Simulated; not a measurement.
# How long does r²SCAN take for CH4AlNSn?

CH4AlNSn has 8 atoms, and is taken here as neutral and with spin multiplicity 1. A run at the r²SCAN-D4/def2-SVP level (92 basis functions) finished in 6.6 s, on 1 thread of an AMD EPYC (Zen 3).

Neighbour distances include: Al–Sn 2.72 Å, Sn–N 1.92 Å, C–N 1.27 Å, Al–H 1.58 Å. Single points, computed with an electronic-structure code. Each run used 1 thread of an AMD EPYC (Zen 3).
- r²SCAN-D4 (def2-SVP, 92 functions; no search from other starts; core potential): 6.6 s; energy −551.77026 hartree
- HF (STO-3G, 50 functions): 2.3 s; energy −6295.66721 hartree

No ratio is drawn from the two times, since the runs differ in settings.

The r²SCAN-D4/def2-SVP run was launched with `dft run input.yaml --threads 1 --pin off --max-ram 2610MiB --events-out events.jsonl --progress --plain --runs-dir runs`.

Times are wall-clock times, each measured once on a shared host, where other jobs can slow it. The program was a development build of December 2026, and later builds may differ in speed. Unless noted, its times include a search for a lower state from other starts. Results belong to these settings; their convergence is not shown here.
